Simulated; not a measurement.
# How long does HSE06 take for Ge?

The system is a periodic cell of composition Ge. A run at the HSE06 level (128 atoms, 1×1×1 k mesh) took 4.6 min, on one NVIDIA GB300 GPU and 8 threads of an Arm Neoverse V2. Every run below took under five minutes.

Cell: 128 atoms, space group Fd-3m, edges of 16.053 Å, angles of 60°, 22.85 Å³ per atom. Single points with forces, populations and analysis of states, computed with an electronic-structure code. Settings: no spin polarisation. Hardware for each run: one NVIDIA GB300 GPU and 8 threads of an Arm Neoverse V2.
- PBEsol (plane waves to 420 eV with PAW; 1×1×1 shifted mesh; symmetry off; also stress): 71 s; gap 0.20 eV, largest force 0.078 eV/Å
- r²SCAN (plane waves to 500 eV with PAW; 1×1×1 mesh): 14 s; gap 0.36 eV, largest force 0.000 eV/Å
- HSE06 (plane waves to 420 eV with PAW; 1×1×1 mesh): 4.6 min; gap 0.84 eV, largest force 0.000 eV/Å

No ratio to PBEsol is drawn for r²SCAN or HSE06, since the runs differ in settings.

The HSE06 run was launched with `dft run in.yaml --threads 8 --pin off --max-ram 118750MiB --runs-dir r --events-out ev --progress --plain --backend cuda --devices 0,`.

Times are wall-clock times, each measured once on a shared host, where other jobs can slow it. Other jobs may have used the GPU too. The program was a development build of December 2026, and later builds may differ in speed. Gaps are read on the k mesh, which can miss the band edges. Results belong to these settings; their convergence is not shown here.
